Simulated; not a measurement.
Nb2GeSb4: results and run times by method

The system is a crystal of composition Nb2GeSb4. A relaxation of cell and atoms at the r²SCAN+rVV10 level (7 atoms, 8×8×8 k mesh) took 2.0 min, on 4 threads of an Arm Neoverse V2. Every run below took under five minutes.

Starting cell: 7 atoms, space group R-3m, edges of 14.251 Å, angles of 14.4°, 22.18 Å³ per atom. Relaxation of cell and atoms, computed with an electronic-structure code. Settings: plane waves to 500 eV with PAW; an 8×8×8 k mesh; no spin polarisation. r²SCAN+rVV10 took 2.0 min on 4 threads of an Arm Neoverse V2. Result: relaxed volume 22.94 Å³/atom, no gap.

Starting cell: 7 atoms, space group P1, edges of 14.080, 14.087 and 14.184 Å, angles of 14.5°, 14.7° and 14.5°, 22.04 Å³ per atom. Relaxation of cell and atoms, run with an electronic-structure code. Further output: fields on a grid. Settings: plane waves to 420 eV with PAW; a 6×6×6 k mesh; no spin polarisation. PBEsol took 3.2 min on 4 threads of an Arm Neoverse V2. Result: relaxed volume 22.17 Å³/atom, no gap.

The r²SCAN+rVV10 run was launched with:
    dft run input.yaml --threads 4 --pin off --max-ram 4608MiB --backend cpu --events-out ev --progress --plain --runs-dir out

Times are wall-clock times, each measured once on a shared host, where other jobs can slow it. The times of the program are those of a development build of December 2026. Results belong to these settings; their convergence is not shown here.
